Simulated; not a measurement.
# How long does r²SCAN take for Ir3Rh?

The system is a crystal of composition Ir3Rh. A run at the r²SCAN level (4 atoms, 18×18×6 k mesh) took 4.0 min, on 1 thread of an Arm Neoverse V1. Every run below took under five minutes.

Cell: 4 atoms, space group P-6m2, edges of 2.741, 2.741 and 8.873 Å, angles of 90°, 90° and 120°, 14.44 Å³ per atom. Single points with forces and stress, computed with an electronic-structure code. Settings: no spin polarisation. Each one ran with 1 thread of an Arm Neoverse V1.

| Method | Basis | k mesh | Gap (eV) | Pressure (GPa) | Largest force (eV/Å) | Wall time | Notes |
| --- | --- | --- | --- | --- | --- | --- | --- |
| PBE | PAW, 420 eV | 6×6×2 | none | 0.0 | 0.089 | 2.6 s |  |
| r²SCAN | PAW, 500 eV | 18×18×6 | none | −7.1 | 0.035 | 4.0 min | also bands on a path, DOS, Bader charges, populations and fields on a grid |

No ratio is drawn from the two times, since the runs differ in settings.

The r²SCAN run was launched with `dft run input.yaml --threads 1 --pin off --max-ram 3072MiB --backend cpu --events-out ev --progress --plain --runs-dir out`.

Each time is the wall time of a single run on a host shared with other jobs, which makes it rough. The times of the program are those of a development build of December 2026. Results belong to these settings; their convergence is not shown here.
